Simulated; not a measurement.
# Timings for C2H7AlBClO: PBE, CCSD(T) and more

C2H7AlBClO (SMILES [BH2][Al]([Cl])[CH2]OC) has 13 atoms, and is taken here as neutral and with spin multiplicity 1. A run at the CCSD(T)/def2-TZVPP level (306 basis functions) finished in 6.5 s, on one NVIDIA H100 GPU and 2 threads of an AMD EPYC 7R13 (Zen 3). Every run below took under ten seconds.

Neighbour distances include: Al–Cl 2.11 Å, Al–C 1.99 Å, Al–B 2.12 Å, C–O 1.40 to 1.41 Å. Single points, run with an electronic-structure code. Each one ran with one NVIDIA H100 GPU and 2 threads of an AMD EPYC 7R13 (Zen 3).

| Method | Basis | Energy (hartree) | Correlation energy (hartree) | HOMO–LUMO gap (eV) | Dipole (D) | Wall time | Notes |
| --- | --- | --- | --- | --- | --- | --- | --- |
| PBE-D4 | def2-TZVPP (306 functions) | −882.66253 | – | 1.78 | 2.01 | 2.8 s | also forces |
| r²SCAN-D4 | def2-TZVPP (306 functions) | −883.05610 | – | 2.34 | 2.11 | 2.7 s | also forces |
| B3LYP-D4 | def2-TZVPP (306 functions) | −883.28463 | – | 3.68 | 2.18 | 2.9 s | also forces |
| PBE0-D4 | def2-TZVPP (306 functions) | −882.74334 | – | 4.07 | – | 3.2 s |  |
| ωB97X-V | def2-TZVPP (306 functions) | −883.05911 | – | 8.60 | – | 3.7 s |  |
| B2PLYP | def2-TZVPP (306 functions) | −882.81903 | – | – | – | 2.4 s | 14 frozen orbitals |
| MP2 | def2-QZVPP (578 functions) | −881.91620 | −1.01327 | – | – | 3.8 s | 14 frozen orbitals |
| CCSD(T) | def2-TZVPP (306 functions) | −881.91848 | −1.04362 | – | – | 6.5 s | 14 frozen orbitals |

No ratio to PBE-D4/def2-TZVPP is drawn for the higher levels, because of different settings or a GPU on a shared host. A busy host probably lengthened these runs.

The CCSD(T)/def2-TZVPP run was launched with `dft run in.yaml --threads 2 --pin off --events-out ev --progress --plain --max-ram 22528MiB --backend cuda --devices 0, --max-vram 18GiB`.

Times are wall-clock times, each measured once on a shared host, where other jobs can slow it. Other jobs may have used the GPU too. The program was a development build of December 2026, and later builds may differ in speed. Unless noted, its times include a search for a lower state from other starts. Results belong to these settings; their convergence is not shown here.
